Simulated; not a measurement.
# C5H4BrFS: results and run times by method

C5H4BrFS (SMILES FCc1csc(Br)c1) has 12 atoms, and is taken here as neutral and with spin multiplicity 1. A run at the CCSD(T)/def2-SVP level (154 basis functions) took 47 s, on 4 threads of an Arm Neoverse V2. Every run below took under a minute.

Neighbour distances include: C–Br 1.87 Å, C–S 1.72 to 1.73 Å, C–F 1.38 Å, C–C 1.37 to 1.50 Å. Single points, computed with an electronic-structure code. Each run used 4 threads of an Arm Neoverse V2.

| Method | Basis | Energy (hartree) | Correlation energy (hartree) | Wall time | Notes |
| --- | --- | --- | --- | --- | --- |
| MP2 | def2-TZVPP (332 functions) | −3262.64317 | −1.49701 | 12 s | 20 frozen orbitals |
| CCSD(T) | def2-SVP (154 functions) | −3261.63765 | −1.28664 | 47 s | 20 frozen orbitals |

No cost ratio is given, since the runs differ in settings.

Another geometry was used too. Neighbour distances include: C–Br 1.88 Å, C–S 1.71 to 1.73 Å, C–F 1.38 Å, C–C 1.36 to 1.50 Å. Single point, computed with an electronic-structure code. Settings: def2-SVP (154 functions); no search from other starts. r²SCAN-D4 took 2.1 s on 4 threads of an Arm Neoverse V2. Result: energy −3264.26335 hartree.

The CCSD(T)/def2-SVP run was launched with `dft run input.yaml --threads 4 --pin off --max-ram 7830MiB --events-out events.jsonl --progress --plain --runs-dir runs`.

Times are wall-clock times, each measured once on a host shared with other jobs, which makes it rough. The program was a development build of December 2026, and later builds may differ in speed. Unless noted, its times include a search for a lower state from other starts. Results belong to these settings; their convergence is not shown here.
